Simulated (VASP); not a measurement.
# Ca2Mg3C2 at 2 levels of theory: results, times and hardware

The system is a crystal of composition Ca2Mg3C2. A run at the r²SCAN level (7 atoms, 6×6×6 k mesh) took 20 min in VASP, with 1 MPI rank on an AMD EPYC (Zen 5).

Cell: 7 atoms, space group Fmm2, edges of 6.384, 6.202 and 6.106 Å, angles of 62.5°, 59.5° and 58°, 24.34 Å³ per atom. Single points with forces and stress, computed with VASP 6.6.1. Settings: a 6×6×6 k mesh; no spin polarisation.
- PBE (plane waves to 520 eV with PAW (C, Ca_sv, Mg)): 3.3 min with 1 MPI rank on an Intel Xeon; no gap, pressure 0.0 GPa, largest force 0.091 eV/Å
- r²SCAN (plane waves to 660 eV with PAW (C, Ca_sv, Mg)): 20 min with 1 MPI rank on an AMD EPYC (Zen 5); no gap, pressure −0.4 GPa, largest force 0.479 eV/Å

No cost ratio is given, since the runs differ in hardware and settings. The time of r²SCAN includes a first step with PBE, which took 4.9 min.

Each step of the r²SCAN run was launched with `mpirun -np 1 vasp_std > vasp.out`.

Times are wall-clock times, each measured once on a shared host, where other jobs can slow it. Results belong to these settings; their convergence is not shown here.
